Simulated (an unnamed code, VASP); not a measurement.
# As2S: results and run times by method

The system is a crystal of composition As2S. A relaxation of cell and atoms at the r²SCAN level (6 atoms, 12×12×4 k mesh) needed 2.2 h in VASP, with 1 MPI rank on an Intel Xeon.

Starting cell: 6 atoms, space group P6_3/mmc, edges of 3.212, 3.212 and 12.653 Å, angles of 90°, 90° and 120°, 18.84 Å³ per atom. Relaxation of cell and atoms, run with VASP 6.6.1. Settings: plane waves to 600 eV with PAW (As, S); a 12×12×4 k mesh; no spin polarisation. r²SCAN took 2.2 h with 1 MPI rank on an Intel Xeon. Result: relaxed volume 19.78 Å³/atom, no gap.

The time of r²SCAN includes a first step with PBE, which took 1.9 min.

Starting cell: 6 atoms, space group P6_3/mmc, edges of 4.801, 4.801 and 5.850 Å, angles of 90°, 90° and 120°, 19.46 Å³ per atom. Relaxation of cell and atoms, run with the unnamed code. Settings: plane waves to 420 eV with PAW; a 6×6×4 k mesh; no spin polarisation; PBE. Result: relaxed volume 18.32 Å³/atom, no gap.

Each step of the r²SCAN run was launched with `mpirun -np 1 vasp_std > vasp.out`.

Times are wall-clock times, each measured once on a host shared with other jobs, which makes it rough. Results belong to these settings; their convergence is not shown here.
